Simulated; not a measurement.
# NaBr2: results and run times by method

NaBr2 has 3 atoms, and is taken here with a charge of −1 and with spin multiplicity 1. A run at the PBE0-D4/def2-TZVPD level (149 basis functions) finished in 2.3 s, on 4 threads of an Arm Neoverse V1. Every run below took under ten seconds.

Neighbour distances: Br–Br 2.93 Å, Na–Br 2.66 Å. Single points, run with an electronic-structure code. Settings: def2-TZVPD (149 functions). Hardware for each run: 4 threads of an Arm Neoverse V1.

| Method | Energy (hartree) | HOMO–LUMO gap (eV) | Wall time | Notes |
| --- | --- | --- | --- | --- |
| PBE-D4 | −5309.86575 | 0.50 | 1.7 s | no search from other starts; started from an earlier run |
| r²SCAN-D4 | −5310.69669 | 1.01 | 3.8 s | no search from other starts; started from an earlier run |
| PBE0-D4 | −5310.05943 | 1.83 | 2.3 s |  |

No ratio to PBE-D4 is drawn for r²SCAN-D4 or PBE0-D4, because of different settings or a start from an earlier run. The highest filled level lies above zero in at least one run, where the extra charge is then held only by the finite basis.

The PBE0-D4 run was launched with `dft run in.yaml --threads 4 --pin off --events-out ev --progress --plain --max-ram 3916MiB`.

Each time is the wall time of a single run on a host shared with other jobs, which makes it rough. The program was a development build of December 2026, and later builds may differ in speed. Unless noted, its times include a search for a lower state from other starts. The results hold for the settings shown, and need not be converged.
